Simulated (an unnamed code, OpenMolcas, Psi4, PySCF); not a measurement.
# What PBE and CCSD(T) cost for S2F2

S2F2 (SMILES FSSF) has 4 atoms, and is taken here as neutral and with spin multiplicity 1.

Neighbour distances: S–S 1.89 Å, S–F 1.63 Å. Single points, run with the unnamed code.

| Method | Basis | Energy (hartree) | Correlation energy (hartree) | Wall time | Hardware | Notes |
| --- | --- | --- | --- | --- | --- | --- |
| BLYP | STO-3G (28 functions) | −984.10477 | – | 1.2 s | 1 thread, Arm Neoverse V2 |  |
| PBE | STO-3G (28 functions) | −983.69167 | – | 1.3 s | 1 thread, Arm Neoverse V2 |  |
| r²SCAN | STO-3G (28 functions) | −984.17224 | – | 3.3 s | 1 thread, Arm Neoverse V2 |  |
| HF | STO-3G (28 functions) | −982.33191 | – | 0.18 s | 1 thread, Arm Neoverse V2 |  |
| B3LYP | STO-3G (28 functions) | −984.22476 | – | 1.4 s | 1 thread, Arm Neoverse V2 |  |
| HSE06 | STO-3G (28 functions) | −983.81572 | – | 1.5 s | 1 thread, Arm Neoverse V2 |  |
| PBE0 | STO-3G (28 functions) | −983.83559 | – | 1.3 s | 1 thread, Arm Neoverse V2 |  |
| B2PLYP | STO-3G (28 functions) | −983.71034 | – | 1.6 s | 1 thread, Arm Neoverse V2 | 12 frozen orbitals |
| MP2 | STO-3G (28 functions) | −982.40896 | −0.07705 | 0.20 s | 1 thread, Arm Neoverse V2 | 12 frozen orbitals |
| RPA@PBE | STO-3G (28 functions) | −982.49700 | −0.21415 | 1.8 s | 1 thread, Arm Neoverse V2 | 12 frozen orbitals |
| CCSD(T) | STO-3G (28 functions) | −982.44080 | −0.10889 | 0.34 s | 1 thread, Arm Neoverse V2 | 12 frozen orbitals |
| CCSD(T) | def2-SVP (64 functions) | −994.10875 | −0.67303 | 7.2 s | 1 thread, Arm Neoverse V1 | 12 frozen orbitals; also forces |
| CCSDT | STO-3G (28 functions) | −982.44165 | −0.10975 | 0.65 s | 1 thread, Arm Neoverse V2 | 12 frozen orbitals |
| CCSDT(Q) | STO-3G (28 functions) | −982.44172 | −0.10982 | 1.1 s | 1 thread, Arm Neoverse V2 | 12 frozen orbitals |
| CCSDTQ | STO-3G (28 functions) | −982.44173 | −0.10982 | 39 s | 1 thread, Arm Neoverse V2 | 12 frozen orbitals |
| full CI | STO-3G (28 functions) | −982.44173 | – | 0.81 s | 1 thread, Arm Neoverse V2 | 12 frozen orbitals |

At the same numerical settings on the same kind of machine, PBE0/STO-3G took about as long as BLYP/STO-3G, and B2PLYP/STO-3G about 1.3 times as long. No ratio to BLYP/STO-3G is drawn for some of the others, because of different hardware or settings or a very short run. CCSDTQ/STO-3G lies 0.93 millihartree below CCSD(T)/STO-3G.

The geometry is the same as above. Single points, computed with Psi4 1.11. Settings: 6-311+G** (104 functions).

| Method | Energy (hartree) | Correlation energy (hartree) | HOMO–LUMO gap (eV) | Dipole (D) | Notes |
| --- | --- | --- | --- | --- | --- |
| SVWN5 | −992.14559 | – | 4.44 | 1.69 | also forces |
| r²SCAN | −995.96529 | – | 4.94 | 1.65 | also forces |
| HF | −993.92566 | – | 13.51 | 2.05 |  |
| B3LYP | −996.13021 | – | 6.31 | 1.81 | also forces |
| B2PLYP | −995.68215 | – | – | – | 12 frozen orbitals; density fitting for correlation |
| MP2 | −994.60646 | −0.68079 | – | – | 12 frozen orbitals |
| MP3 | −994.61187 | −0.68620 | – | – | 12 frozen orbitals |
| CCSD(T) | −994.65041 | −0.72474 | – | – | 12 frozen orbitals |

MP2 gives 94 % of the correlation energy of CCSD(T).

The geometry is the same as above. Single points, run with PySCF 2.14.0. Settings: STO-3G (28 functions).

| Method | Energy (hartree) | Correlation energy (hartree) | HOMO–LUMO gap (eV) | Dipole (D) | Notes |
| --- | --- | --- | --- | --- | --- |
| PBE | −983.69167 | – | 5.02 | 0.25 |  |
| r²SCAN | −984.17222 | – | 5.71 | 0.36 |  |
| HF | −982.33191 | – | 17.30 | 0.46 |  |
| B3LYP | −984.22476 | – | 7.56 | 0.34 |  |
| B2PLYP | −983.71034 | – | – | – | 12 frozen orbitals |
| MP2 | −982.40896 | −0.07705 | – | – | 12 frozen orbitals |
| CISD | −982.43428 | −0.10238 | – | – | 12 frozen orbitals |
| CCSD(T) | −982.44080 | −0.10889 | – | – | 12 frozen orbitals |
| CCSDT | −982.44165 | −0.10975 | – | – | 12 frozen orbitals |

CCSDT lies 0.85 millihartree below CCSD(T).

The geometry is the same as above. Single points, computed with OpenMolcas 26.06.

| Method | Basis | Energy (hartree) | Correlation energy (hartree) | HOMO–LUMO gap (eV) | Dipole (D) | Notes |
| --- | --- | --- | --- | --- | --- | --- |
| PBE | STO-3G (28 functions) | −983.69167 | – | 5.02 | 0.25 |  |
| r²SCAN | STO-3G (28 functions) | −984.17229 | – | 5.71 | 0.36 |  |
| HF | STO-3G (28 functions) | −982.33191 | – | 17.30 | 0.46 |  |
| B3LYP | STO-3G (28 functions) | −984.22476 | – | 7.56 | 0.34 |  |
| B2PLYP | STO-3G (28 functions) | −983.71034 | – | – | – | 12 frozen orbitals |
| MP2 | STO-3G (28 functions) | −982.40896 | −0.07705 | – | – | 12 frozen orbitals |
| CISD | STO-3G (28 functions) | −982.43428 | −0.10238 | – | – | 12 frozen orbitals |
| CCSD(T) | 6-311+G** (104 functions) | −994.65041 | −0.72474 | – | – | 12 frozen orbitals; Cholesky decomposition |

The CCSD(T)/6-311+G** (Psi4) run was launched with `psi4 --qcschema input.json -n 1 --memory 2200MB`.

Each time is the wall time of a single run on a shared host, where other jobs can slow it. The unnamed code was a development build of December 2026, and later builds may differ in speed. Unless noted, its times include a search for a lower state from other starts. The results hold for the settings shown, and need not be converged.
